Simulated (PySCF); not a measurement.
# The cost of calculations on C4H7ClSi

C4H7ClSi (SMILES C#CC([SiH3])CCl) has 13 atoms, and is taken here as neutral and with spin multiplicity 1. An NMR calculation at the B3LYP/pcSseg-1 level (151 basis functions) took 12 s in PySCF, on 1 thread of an Arm Neoverse V1. Every run below took under a minute.

Neighbour distances include: C–Cl 1.79 Å, Si–C 1.92 Å, C–C 1.21 to 1.53 Å, Si–H 1.49 Å. NMR calculations, run with PySCF 2.14.0 (with in-house routines). Settings: pcSseg-1 (151 functions); density fitting. Hardware for each run: 1 thread of an Arm Neoverse V1.

| Method | Mean C shielding (ppm) | Mean H shielding (ppm) | HOMO–LUMO gap (eV) | Wall time |
| --- | --- | --- | --- | --- |
| BLYP | 117.4 | 28.00 | 5.61 | 19 s |
| PBE | 121.9 | 27.77 | 5.61 | 19 s |
| B3LYP | 121.3 | 28.06 | 7.35 | 12 s |
| BHandHLYP | 126.4 | 28.17 | 9.90 | 12 s |
| PBE0 | 126.4 | 27.89 | 7.80 | 12 s |

With matching settings and hardware, PBE0 took about 0.65 times as long as PBE. A ratio under one can come from fewer iterations or a quieter host.

Times are wall-clock times, each measured once on a host shared with other jobs, which makes it rough. Results belong to these settings; their convergence is not shown here.
